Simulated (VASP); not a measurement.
# How long does r²SCAN take for CaGa31O48?

The system is a supercell of composition CaGa31O48 with a charge of +1 per cell. A run at the r²SCAN level (80 atoms, 1×1×1 k mesh) finished in 11 min in VASP, on one NVIDIA H100 GPU and 1 MPI rank on an AMD EPYC 7R13 (Zen 3).

Cell: 80 atoms, edges of 10.798 Å, angles of 55.9°, 10.06 Å³ per atom. Single points with forces and stress, computed with VASP 6.6.1. Settings: a 1×1×1 k mesh; no spin polarisation.
- PBE (plane waves to 520 eV with PAW (Ca_sv, Ga_d, O)): 26 min with 1 MPI rank on an AMD EPYC 7R13 (Zen 3); no gap, largest force 0.038 eV/Å
- r²SCAN (plane waves to 580 eV with PAW (Ca_sv, Ga_d, O)): 11 min on one NVIDIA H100 GPU and 1 MPI rank on an AMD EPYC 7R13 (Zen 3); no gap, largest force 0.273 eV/Å

No cost ratio is given, since the runs differ in hardware and settings. The time of r²SCAN includes a first step with PBE, which took 2.8 min. A busy host probably lengthened the run of r²SCAN.

Each step of the r²SCAN run was launched with `mpirun -np 1 vasp_gam > vasp.out`.

Each time is the wall time of a single run on a shared host, where other jobs can slow it. Other jobs may have used the GPU too. The 1×1×1 mesh is coarse, and a denser one would cost more. The results hold for the settings shown, and need not be converged.
